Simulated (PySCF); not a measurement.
# The cost of calculations on C6H9F3

C6H9F3 (SMILES FC1CCC(F)C(F)C1) has 18 atoms, and is taken here as neutral and with spin multiplicity 1. An NMR calculation at the WP04/pcSseg-1 level (198 basis functions) finished in 47 s in PySCF, on 1 thread of an Intel Xeon Platinum 8259CL (Cascade Lake).

Neighbour distances: C–F 1.37 Å, C–C 1.52 to 1.53 Å, C–H 1.09 to 1.10 Å. NMR calculation, run with PySCF 2.14.0 (with in-house routines). Settings: pcSseg-1 (198 functions); density fitting; continuum solvent, acetonitrile. WP04 took 47 s on 1 thread of an Intel Xeon Platinum 8259CL (Cascade Lake). Result: mean C shielding 110.3 ppm, mean H shielding 28.81 ppm, HOMO–LUMO gap 9.71 eV.

The geometry is the same as above. Single point, computed with PySCF 2.14.0 (with in-house routines). Settings: pcseg-1 (171 functions); density fitting; continuum solvent, acetonitrile. r²SCAN took 29 s on 1 thread of an Intel Xeon Platinum 8259CL (Cascade Lake). Result: energy −533.21731 hartree, HOMO–LUMO gap 8.52 eV, dipole 5.16 D.

Each time is the wall time of a single run on a shared host, where other jobs can slow it. Results belong to these settings; their convergence is not shown here.
